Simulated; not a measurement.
# The cost of calculations on Al7

Al7 has 7 atoms, and is taken here with a charge of +1 and with spin multiplicity 1. A run at the B2PLYP/def2-TZVP level (259 basis functions) needed 13 s, on 4 threads of an Arm Neoverse V1, building on an earlier run. Every run below took under a minute.

Neighbour distances: Al–Al 2.50 to 2.77 Å. Single points, run with an electronic-structure code. Settings: def2-TZVP (259 functions); no search from other starts; started from an earlier run. Each one ran with 4 threads of an Arm Neoverse V1.

| Method | Energy (hartree) | HOMO–LUMO gap (eV) | Wall time | Notes |
| --- | --- | --- | --- | --- |
| PBE-D4 | −1695.91598 | 0.56 | 6.0 s | also forces |
| r²SCAN-D4 | −1696.63008 | 0.63 | 11 s |  |
| HSE06-D4 | −1696.00033 | 1.00 | 8.5 s |  |
| PBE0-D4 | −1696.03842 | 1.68 | 8.5 s |  |
| B2PLYP | −1695.98278 | – | 13 s | 35 frozen orbitals |

No ratio to PBE-D4 is drawn for the higher levels, since the runs differ in settings.

The B2PLYP run was launched with `dft run in.yaml --threads 4 --pin off --events-out ev --progress --plain --max-ram 4787MiB`.

Each time is the wall time of a single run on a host shared with other jobs, which makes it rough. The times of the program are those of a development build of December 2026. Results belong to these settings; their convergence is not shown here.
